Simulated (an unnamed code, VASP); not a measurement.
# What PBE and B3LYP cost for USbTe

The system is a periodic cell of composition USbTe. A run at the B3LYP level (6 atoms, 4×4×2 k mesh) took 96 min in VASP, with 4 MPI ranks on an Intel Xeon Platinum 8559C (Emerald Rapids).

Cell: 6 atoms, edges of 4.254, 4.307 and 9.219 Å, angles of 90°, 28.15 Å³ per atom. Single points with forces, stress and populations, run with VASP 6.6.1. Settings: a 4×4×2 k mesh; spin-polarised.

| Method | Basis | Gap (eV) | Pressure (GPa) | Largest force (eV/Å) | Net moment (μB) | Wall time | Hardware | Notes |
| --- | --- | --- | --- | --- | --- | --- | --- | --- |
| PBE+U | PAW (Sb, Te, U), 510 eV | none | 5.6 | 0.272 | 5.90 | 6.4 min | 1 MPI rank, AMD EPYC 9R14 (Zen 4) | U = 4 eV on U |
| B3LYP | PAW (Sb, Te, U), 450 eV | none | 6.8 | 0.354 | 5.75 | 96 min | 4 MPI ranks, Intel Xeon Platinum 8559C (Emerald Rapids) |  |

No ratio is drawn from the two times, since the runs differ in hardware and settings. The time of B3LYP includes a first step with PBE, which took 48 s.

Another cell: 6 atoms, space group P4/nmm, edges of 4.327, 4.327 and 9.075 Å, angles of 90°, 28.32 Å³ per atom. Single point with forces and stress, computed with the unnamed code. Settings: plane waves to 500 eV with PAW; a 4×4×2 k mesh; no spin polarisation; r²SCAN. Result: no gap, pressure −2.4 GPa, largest force 0.201 eV/Å.

Each step of the B3LYP run was launched with `mpirun -np 4 vasp_std > vasp.out`.

Each time is the wall time of a single run on a host shared with other jobs, which makes it rough. The unnamed code was a development build of December 2026. Some runs may not have reached the lowest state. The results hold for the settings shown, and need not be converged.
